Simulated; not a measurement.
# What PBEsol and HSE06 cost for Zr31AlHO64

The system is a supercell of composition Zr31AlHO64 with a charge of −1 per cell. A run at the HSE06 level (97 atoms, 1×1×1 shifted k mesh) took 72 s, on one NVIDIA GB200 GPU and 8 threads of an Arm Neoverse V2. Every run below took under five minutes.

Cell: 97 atoms, edges of 10.256, 10.423 and 10.590 Å, angles of 90°, 99.6° and 90°, 11.51 Å³ per atom. Single point with forces, populations and analysis of states, computed with an electronic-structure code. Settings: plane waves to 420 eV with PAW; a 1×1×1 shifted k mesh; spin-polarised; symmetry off. HSE06 took 72 s on one NVIDIA GB200 GPU and 8 threads of an Arm Neoverse V2. Result: gap 0.30 eV, largest force 0.877 eV/Å, net moment 1.00 μB.

At one k point in this cell, the results of HSE06 may be off. The forces show that the atoms are well away from equilibrium.

Starting cell: 97 atoms, edges of 10.256, 10.423 and 10.590 Å, angles of 90°, 99.6° and 90°, 11.51 Å³ per atom. Its atoms' positions may differ from those above. Relaxation of the atoms, run with an electronic-structure code. Further output: populations. Settings: plane waves to 420 eV with PAW; a 1×1×1 shifted k mesh; spin-polarised; symmetry off. PBEsol took 23 s on one NVIDIA GB200 GPU and 8 threads of an Arm Neoverse V2. Result: gap 0.04 eV, net moment 0.79 μB.

The HSE06 run was launched with `dft run in.yaml --threads 8 --pin off --max-ram 118750MiB --runs-dir r --events-out ev --progress --plain --backend cuda --devices 0, --max-vram 170GiB`.

Each time is the wall time of a single run on a host shared with other jobs, which makes it rough. Other jobs may have used the GPU too. The program was a development build of December 2026, and later builds may differ in speed. With spin, its times can include a search for a lower state. Gaps lie between the cell's highest filled and lowest empty level on the k mesh. Results belong to these settings; their convergence is not shown here.
